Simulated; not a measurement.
How long does CCSD(T) take for C11H13FHf?

C11H13FHf (SMILES [CH3][Hf]12345678([F])([CH]9[CH]1[CH]2[CH]3[CH]94)[CH]1[CH]5[CH]6[CH]7[CH]18) has 26 atoms, and is taken here as neutral and with spin multiplicity 1. A run at the CCSD(T)/def2-TZVPP level (610 basis functions) took 1.8 min, on one NVIDIA H100 GPU and 11 threads of an AMD EPYC 7R13 (Zen 3). Every run below took under five minutes.

Neighbour distances: Hf–F 1.94 Å, Hf–C 2.26 to 2.55 Å, C–C 1.40 to 1.42 Å, C–H 1.08 to 1.10 Å. Single points, computed with an electronic-structure code. Settings: core potential. Each one ran with one NVIDIA H100 GPU and 11 threads of an AMD EPYC 7R13 (Zen 3).

Method      Basis                        Energy (hartree)  Correlation energy (hartree)  HOMO–LUMO gap (eV)  Dipole (D)  Wall time  Notes
LDA         def2-TZVPP (610 functions)   −570.51851        –                             4.18                –           3.6 s
BLYP-D4     def2-TZVPP (610 functions)   −575.00641        –                             4.24                –           3.7 s
B97M-V      def2-TZVPP (610 functions)   −575.21896        –                             4.71                –           4.8 s
r²SCAN-D4   def2-TZVPP (610 functions)   −574.95443        –                             4.66                2.40        4.3 s      also forces
HSE06-D4    def2-TZVPP (610 functions)   −574.57837        –                             5.44                –           7.5 s
PBE0-D4     def2-TZVPP (610 functions)   −574.61067        –                             6.21                –           6.0 s
r²SCANh-D4  def2-TZVPP (610 functions)   −574.91442        –                             5.37                –           4.0 s
PBE-QIDH    def2-TZVPP (610 functions)   −574.44609        –                             –                   –           9.0 s      12 frozen orbitals
MP2         def2-QZVPP (1155 functions)  −573.97705        −2.59916                      –                   –           13 s       12 frozen orbitals
RPA@PBE     def2-TZVPP (610 functions)   −574.96755        −3.74311                      –                   –           7.0 s      12 frozen orbitals
CCSD(T)     def2-TZVPP (610 functions)   −573.91744        −2.56213                      –                   –           1.8 min    12 frozen orbitals

No ratio to LDA/def2-TZVPP is drawn for the higher levels, because of different settings or a GPU on a shared host.

The CCSD(T)/def2-TZVPP run was launched with:
    dft run in.yaml --threads 11 --pin off --events-out ev --progress --plain --max-ram 174080MiB --backend cuda --devices 0, --max-vram 75GiB

Each time is the wall time of a single run on a host shared with other jobs, which makes it rough. The program was a development build of December 2026, and later builds may differ in speed. Unless noted, its times include a search for a lower state from other starts. The results hold for the settings shown, and need not be converged.
